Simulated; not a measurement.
# What PBE and CCSDT(Q) cost for GeH3O

GeH3O has 5 atoms, and is taken here as neutral and with spin multiplicity 4, which need not be its ground state. A run at the CCSDT(Q)/cc-pVDZ level (56 basis functions) needed 2.4 min, on 1 thread of an Arm Neoverse V2. Every run below took under five minutes.

Neighbour distances: Ge–O 1.79 Å, Ge–H 1.55 to 1.56 Å, O–H 0.96 Å. Single points, run with an electronic-structure code. Settings: cc-pVDZ (56 functions); unrestricted. Each run used 1 thread of an Arm Neoverse V2.

| Method | Energy (hartree) | Correlation energy (hartree) | Dipole (D) | Wall time | Notes |
| --- | --- | --- | --- | --- | --- |
| LDA | −2149.98977 | – | – | 1.5 s |  |
| PBE | −2153.32186 | – | – | 3.2 s |  |
| r²SCAN | −2153.66847 | – | 1.00 | 7.0 s | also forces |
| HF | −2151.69322 | – | – | 2.3 s |  |
| B3LYP | −2153.75999 | – | – | 3.3 s |  |
| PBE0 | −2153.36929 | – | 1.27 | 4.5 s | also forces |
| r²SCAN0 | −2153.63716 | – | – | 8.0 s |  |
| B2PLYP | −2153.21607 | – | – | 3.9 s | 15 frozen orbitals |
| RPA@PBE | −2152.10461 | −0.49336 | – | 4.7 s | 15 frozen orbitals |
| CCSD(T) | −2151.96711 | −0.27388 | – | 20 s | 15 frozen orbitals; also forces |
| CCSDT(Q) | −2151.96919 | −0.27596 | – | 2.4 min | 15 frozen orbitals |

No ratio to PBE is drawn for the higher levels, because of different settings or searches for a lower state. CCSDT(Q) lies 2.08 millihartree below CCSD(T). The T1 diagnostic reaches 0.054, so coupled cluster is less dependable here than usual.

The CCSDT(Q) run was launched with `dft run in.yaml --threads 1 --pin off --events-out ev --progress --plain --max-ram 2393MiB`.

Times are wall-clock times, each measured once on a host shared with other jobs, which makes it rough. The times of the program are those of a development build of December 2026. Unless noted, its times include a search for a lower state from other starts. The results hold for the settings shown, and need not be converged.
